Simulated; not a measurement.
# How long does r²SCAN take for CH2GeNSb?

CH2GeNSb (SMILES [N]1=[Sb]2=[GeH][CH]12) has 6 atoms, and is taken here as neutral and with spin multiplicity 1. A run at the r²SCAN-D4/def2-SVP level (96 basis functions) needed 2.9 s, on 1 thread of an Intel Xeon Platinum 8488C (Sapphire Rapids). Every run below took under ten seconds.

Neighbour distances include: Ge–Sb 2.68 Å, Sb–N 2.01 Å, C–Sb 2.49 Å, Ge–C 2.02 Å. Single points, computed with an electronic-structure code. Each run used 1 thread of an Intel Xeon Platinum 8488C (Sapphire Rapids).

| Method | Basis | Energy (hartree) | Wall time | Notes |
| --- | --- | --- | --- | --- |
| r²SCAN-D4 | def2-SVP (96 functions) | −2410.92907 | 2.9 s | no search from other starts; core potential |
| HF | STO-3G (57 functions) | −8395.29690 | 1.4 s |  |

No ratio is drawn from the two times, since the runs differ in settings.

The r²SCAN-D4/def2-SVP run was launched with `dft run input.yaml --threads 1 --pin off --max-ram 2610MiB --events-out events.jsonl --progress --plain --runs-dir runs`.

Times are wall-clock times, each measured once on a host shared with other jobs, which makes it rough. The times of the program are those of a development build of December 2026. Unless noted, its times include a search for a lower state from other starts. Results belong to these settings; their convergence is not shown here.
